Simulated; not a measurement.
# Sr4Te3: results and run times by method

Sr4Te3 has 7 atoms, and is taken here with a charge of +1 and with spin multiplicity 2. A run at the PBE0-D4/def2-TZVP level (282 basis functions) needed 26 s, on 4 threads of an Arm Neoverse V1. Every run below took under a minute.

Neighbour distances: Sr–Te 3.03 to 3.05 Å, Sr–Sr 4.16 to 4.78 Å. Single points, computed with an electronic-structure code. Settings: def2-TZVP (282 functions); unrestricted; no search from other starts; core potential. Hardware for each run: 4 threads of an Arm Neoverse V1.
- PBE-D4 (started from an earlier run): 15 s; energy −927.03673 hartree
- PBE0-D4: 26 s; energy −927.07450 hartree

No cost ratio is given, since the runs differ in settings.

The PBE0-D4 run was launched with `dft run in.yaml --threads 4 --pin off --events-out ev --progress --plain --max-ram 4787MiB`.

Times are wall-clock times, each measured once on a shared host, where other jobs can slow it. The times of the program are those of a development build of December 2026. The results hold for the settings shown, and need not be converged.
